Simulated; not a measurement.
# What PBE and CCSD(T) cost for C2H7AlO2

C2H7AlO2 has 12 atoms, and is taken here as neutral and with spin multiplicity 1. A run at the CCSD(T)/def2-TZVPP level (264 basis functions) needed 2.2 min, on 4 threads of an Arm Neoverse V2. Every run below took under five minutes.

Neighbour distances include: Al–O 1.70 to 1.96 Å, Al–C 1.95 Å, C–O 1.54 Å, C–C 1.50 Å. Single points, run with an electronic-structure code. Each run used 4 threads of an Arm Neoverse V2.

| Method | Basis | Energy (hartree) | Correlation energy (hartree) | HOMO–LUMO gap (eV) | Dipole (D) | Wall time | Notes |
| --- | --- | --- | --- | --- | --- | --- | --- |
| PBE-D4 | def2-TZVPP (264 functions) | −473.04975 | – | 4.97 | 3.28 | 2.1 s | also forces |
| r²SCAN-D4 | def2-TZVPP (264 functions) | −473.30701 | – | 5.82 | 3.34 | 3.9 s | also forces |
| PBE0-D4 | def2-TZVPP (264 functions) | −473.08483 | – | 7.19 | – | 2.4 s |  |
| ωB97M-V | def2-TZVPP (264 functions) | −473.34732 | – | 10.97 | 3.32 | 9.0 s | also forces |
| ωB97X-V | def2-TZVPP (264 functions) | −473.34148 | – | 11.53 | – | 6.5 s |  |
| B2PLYP | def2-TZVPP (264 functions) | −473.16663 | – | – | – | 4.3 s | 9 frozen orbitals |
| MP2 | def2-QZVPP (508 functions) | −472.60684 | −0.98228 | – | – | 21 s | 9 frozen orbitals |
| CCSD(T) | def2-TZVPP (264 functions) | −472.59009 | −0.98411 | – | – | 2.2 min | 9 frozen orbitals |

With matching settings and hardware, r²SCAN-D4/def2-TZVPP took about 1.8 times as long as PBE-D4/def2-TZVPP, and ωB97M-V/def2-TZVPP about 4.3 times. No ratio to PBE-D4/def2-TZVPP is drawn for the other higher levels, since the runs differ in settings.

The CCSD(T)/def2-TZVPP run was launched with `dft run in.yaml --threads 4 --pin off --events-out ev --progress --plain --max-ram 10444MiB`.

Times are wall-clock times, each measured once on a host shared with other jobs, which makes it rough. The times of the program are those of a development build of December 2026. Unless noted, its times include a search for a lower state from other starts. The results hold for the settings shown, and need not be converged.
